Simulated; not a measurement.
What PBE and PBE0 cost for C12H10N2Ti

C12H10N2Ti has 25 atoms, and is taken here with a charge of −1 and with spin multiplicity 2. A run at the PBE0-D4/def2-TZVP level (539 basis functions) finished in 16 s, on one NVIDIA H100 GPU and 2 threads of an AMD EPYC 7R13 (Zen 3). Every run below took under a minute.

Neighbour distances: Ti–C 2.10 to 2.39 Å, C–N 1.18 Å, C–C 1.42 to 1.43 Å, C–H 1.09 to 1.10 Å. Single points, run with an electronic-structure code. Settings: def2-TZVP (539 functions); unrestricted; no search from other starts; density fitting. Hardware for each run: one NVIDIA H100 GPU and 2 threads of an AMD EPYC 7R13 (Zen 3).

Method   Energy (hartree)  Wall time  Notes
PBE-D4   −1421.68932       12 s       started from an earlier run
PBE0-D4  −1421.73348       16 s
ωB97M-V  −1422.34275       15 s       started from an earlier run

No ratio to PBE-D4 is drawn for PBE0-D4 or ωB97M-V, because of different settings or a start from an earlier run. The highest filled level lies above zero in at least one run, where the extra charge is then held only by the finite basis. A busy host probably lengthened the runs of PBE-D4 and PBE0-D4.

The PBE0-D4 run was launched with:
    dft run in.yaml --threads 2 --pin off --events-out ev --progress --plain --max-ram 32768MiB --backend cuda --devices 0, --max-vram 18GiB

Each time is the wall time of a single run on a host shared with other jobs, which makes it rough. Other jobs may have used the GPU too. The program was a development build of December 2026, and later builds may differ in speed. The results hold for the settings shown, and need not be converged.
